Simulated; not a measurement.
# How long does CCSD(T) take for N2Se?

N2Se (SMILES N1=N[Se]1) has 3 atoms, and is taken here as neutral and with spin multiplicity 1. A run at the CCSD(T)/def2-TZVPP level (110 basis functions) took 9.0 s, on 1 thread of an Intel Xeon Platinum 8259CL (Cascade Lake). Every run below took under ten seconds.

Neighbour distances: N–Se 2.10 Å, N–N 1.15 Å. Single points, run with an electronic-structure code. Each one ran with 1 thread of an Intel Xeon Platinum 8259CL (Cascade Lake).

| Method | Basis | Energy (hartree) | Correlation energy (hartree) | HOMO–LUMO gap (eV) | Dipole (D) | Wall time | Notes |
| --- | --- | --- | --- | --- | --- | --- | --- |
| PBE0 | def2-TZVPD (131 functions) | −2510.61846 | – | 4.15 | 0.24 | 3.9 s | also forces |
| CCSD(T) | def2-TZVPP (110 functions) | −2509.39177 | −0.67997 | – | – | 9.0 s | 11 frozen orbitals |

No ratio is drawn from the two times, since the runs differ in settings.

Another geometry was used too. Neighbour distances: N–Se 1.92 to 1.98 Å, N–N 1.17 Å. Single point, run with an electronic-structure code. Settings: def2-SVP (60 functions); no search from other starts. r²SCAN-D4 took 1.1 s on 1 thread of an Arm Neoverse V2. Result: energy −2510.52632 hartree, HOMO–LUMO gap 2.51 eV.

The CCSD(T)/def2-TZVPP run was launched with `dft run input.yaml --threads 1 --pin off --max-ram 2610MiB --events-out events.jsonl --progress --plain --runs-dir runs`.

Times are wall-clock times, each measured once on a host shared with other jobs, which makes it rough. The times of the program are those of a development build of December 2026. Unless noted, its times include a search for a lower state from other starts. The results hold for the settings shown, and need not be converged.
